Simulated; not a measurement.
# Timings for BSi48C46: PBE, HSE06 and more

The system is a supercell of composition BSi48C46 with a charge of −1 per cell. A run at the HSE06 level (95 atoms, 1×1×1 shifted k mesh) took 3.9 min, on 8 threads of an Arm Neoverse V1, building on an earlier run. Every run below took under five minutes.

Cell: 95 atoms, edges of 10.718, 10.718 and 10.129 Å, angles of 90°, 90° and 120°, 10.61 Å³ per atom. Single points with forces, run with an electronic-structure code. Settings: no spin polarisation. Each one ran with 8 threads of an Arm Neoverse V1.
- PBE (plane waves to 420 eV with PAW (an earlier set); 2×2×2 shifted mesh; started from an earlier run; also populations and analysis of states): 56 s; gap 0.82 eV, largest force 0.076 eV/Å
- r²SCAN (plane waves to 500 eV with PAW (an earlier set); 1×1×1 shifted mesh): 23 s; gap 1.10 eV, largest force 0.217 eV/Å
- HSE06 (plane waves to 420 eV with PAW (an earlier set); 1×1×1 shifted mesh; started from an earlier run; also populations and analysis of states): 3.9 min; gap 1.55 eV, largest force 0.261 eV/Å

No ratio to PBE is drawn for r²SCAN or HSE06, since the runs differ in settings.

The HSE06 run was launched with `dft run input.yaml --threads 8 --pin off --max-ram 19783MiB --backend cpu --events-out ev --progress --plain --runs-dir out`.

Each time is the wall time of a single run on a host shared with other jobs, which makes it rough. The program was a development build of December 2026, and later builds may differ in speed. Gaps lie between the cell's highest filled and lowest empty level on the k mesh. Results belong to these settings; their convergence is not shown here.
